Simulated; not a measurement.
# The cost of calculations on ZrO2

ZrO2 has 3 atoms, and is taken here with a charge of +1 and with spin multiplicity 2. A run at the CCSDT(Q)/def2-SVP level (59 basis functions) needed 23 s, on one NVIDIA H100 GPU and 2 threads of an AMD EPYC 7R13 (Zen 3).

Neighbour distances: Zr–O 1.81 Å. Single points, computed with an electronic-structure code. Settings: def2-SVP (59 functions); unrestricted; core potential.

| Method | Energy (hartree) | Correlation energy (hartree) | Wall time | Hardware | Notes |
| --- | --- | --- | --- | --- | --- |
| PBE | −196.97502 | – | 7.0 s | 1 thread, AMD EPYC 7R13 (Zen 3) |  |
| r²SCAN | −197.05022 | – | 4.1 s | 1 thread, AMD EPYC 7R13 (Zen 3) |  |
| HF | −195.85531 | – | 2.9 s | 1 thread, AMD EPYC 7R13 (Zen 3) |  |
| B3LYP | −197.10310 | – | 2.4 s | 1 thread, AMD EPYC 7R13 (Zen 3) |  |
| PBE0 | −196.91600 | – | 2.6 s | 1 thread, AMD EPYC 7R13 (Zen 3) |  |
| ωB97M-V | −196.95421 | – | 11 s | 1 thread, AMD EPYC 7R13 (Zen 3) |  |
| B2PLYP | −196.81504 | – | 5.5 s | 1 thread, AMD EPYC 7R13 (Zen 3) | 6 frozen orbitals |
| RPA@PBE | −196.49495 | −0.72475 | 9.0 s | 1 thread, AMD EPYC 7R13 (Zen 3) | 6 frozen orbitals |
| CCSD(T) | −196.32744 | −0.47213 | 22 s | 1 thread, AMD EPYC 7R13 (Zen 3) | 6 frozen orbitals |
| CCSDT(Q) | −196.33512 | −0.47980 | 23 s | 1 × NVIDIA H100 + 2 threads, AMD EPYC 7R13 (Zen 3) | 6 frozen orbitals |

No ratio to PBE is drawn for the higher levels, because of different hardware or searches for a lower state. ⟨S²⟩ of the unrestricted determinant reaches 1.17, against 0.75 for a pure spin state. CCSDT(Q) lies 7.68 millihartree below CCSD(T). The T1 diagnostic reaches 0.080, so coupled cluster is less dependable here than usual.

The CCSDT(Q) run was launched with `dft run in.yaml --threads 2 --pin off --events-out ev --progress --plain --max-ram 23808MiB --backend cuda --devices 0, --max-vram 18GiB`.

Each time is the wall time of a single run on a host shared with other jobs, which makes it rough. Other jobs may have used the GPU too. The times of the program are those of a development build of December 2026. Unless noted, its times include a search for a lower state from other starts. Results belong to these settings; their convergence is not shown here.
